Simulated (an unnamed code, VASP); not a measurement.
# Ga7BAs8 at 2 levels of theory: results, times and hardware

The system is a periodic cell of composition Ga7BAs8. A run at the HSE06 level (64 atoms, 1×1×1 k mesh) finished in 30 s in the unnamed code, on one NVIDIA GB200 GPU and 8 threads of an Arm Neoverse V2.

Cell: 64 atoms, space group Cm, edges of 11.094 Å, angles of 90°, 21.33 Å³ per atom. Single point with forces, populations and analysis of states, run with the unnamed code. Settings: plane waves to 420 eV with PAW; a 1×1×1 k mesh; no spin polarisation. HSE06 took 30 s on one NVIDIA GB200 GPU and 8 threads of an Arm Neoverse V2. Result: gap 1.38 eV, largest force 0.184 eV/Å.

The cell is the same as above. Single point with forces, stress and fields on a grid, run with VASP 6.6.1. Settings: plane waves to 560 eV with PAW (As, B, Ga_d); a 1×1×1 shifted k mesh; no spin polarisation; symmetry off; PBEsol with 1 MPI rank on an Intel Xeon Platinum 8259CL (Cascade Lake). Result: gap 1.08 eV, pressure 0.2 GPa, largest force 0.033 eV/Å.

The HSE06 run was launched with `dft run in.yaml --threads 8 --pin off --max-ram 118750MiB --runs-dir r --events-out ev --progress --plain --backend cuda --devices 0, --max-vram 170GiB`.

Times are wall-clock times, each measured once on a host shared with other jobs, which makes it rough. Other jobs may have used the GPU too. The times of the unnamed code are those of a development build of December 2026. Gaps are read on the k mesh, which can miss the band edges. Results belong to these settings; their convergence is not shown here.
